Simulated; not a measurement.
# What PBE and CCSD(T) cost for CuHF

CuHF has 3 atoms, and is taken here with a charge of +1 and with spin multiplicity 1. A run at the CCSD(T)/def2-TZVPPD level (124 basis functions) needed 2.2 s, on 2 threads of an AMD EPYC 9R45 (Zen 5). Every run below took under ten seconds.

Neighbour distances: Cu–F 2.04 Å, F–H 0.93 Å. Single points, computed with an electronic-structure code. Hardware for each run: 2 threads of an AMD EPYC 9R45 (Zen 5).

| Method | Basis | Energy (hartree) | Correlation energy (hartree) | HOMO–LUMO gap (eV) | Wall time | Notes |
| --- | --- | --- | --- | --- | --- | --- |
| PBE-D4 | def2-TZVPPD (124 functions) | −1740.38021 | – | – | 0.40 s |  |
| revPBE-D4 | def2-TZVPPD (124 functions) | −1740.59306 | – | – | 0.45 s |  |
| B97M-V | def2-TZVPPD (124 functions) | −1740.34095 | – | – | 1.2 s |  |
| r²SCAN-D4 | def2-TZVPPD (124 functions) | −1740.66281 | – | – | 0.70 s |  |
| HF | STO-3G (24 functions) | −1718.72612 | – | – | 0.15 s |  |
| HSE06-D4 | def2-TZVPPD (124 functions) | −1740.38417 | – | – | 0.60 s |  |
| PBE0-D4 | def2-TZVPPD (124 functions) | −1740.39059 | – | 5.76 | 0.45 s |  |
| ωB97M-V | def2-TZVPPD (124 functions) | −1740.61786 | – | – | 1.4 s |  |
| B2PLYP | def2-TZVPPD (124 functions) | −1740.40305 | – | – | 1.1 s | 10 frozen orbitals |
| MP2 | def2-QZVPPD (199 functions) | −1739.60127 | −0.77798 | – | 1.4 s | 10 frozen orbitals |
| CCSD(T) | def2-TZVPPD (124 functions) | −1739.47176 | −0.69332 | – | 2.2 s | 10 frozen orbitals |

On like hardware and at like settings, ωB97M-V/def2-TZVPPD took about 1.2 times as long as B97M-V/def2-TZVPPD, B2PLYP/def2-TZVPPD about as long and CCSD(T)/def2-TZVPPD about 1.8 times. No ratio to B97M-V/def2-TZVPPD is drawn for HSE06-D4/def2-TZVPPD, PBE0-D4/def2-TZVPPD or MP2/def2-QZVPPD, because of different settings or a very short run.

The CCSD(T)/def2-TZVPPD run was launched with `dft run in.yaml --threads 2 --pin off --events-out ev --progress --plain --max-ram 5222MiB`.

Times are wall-clock times, each measured once on a host shared with other jobs, which makes it rough. The times of the program are those of a development build of December 2026. Unless noted, its times include a search for a lower state from other starts. The results hold for the settings shown, and need not be converged.
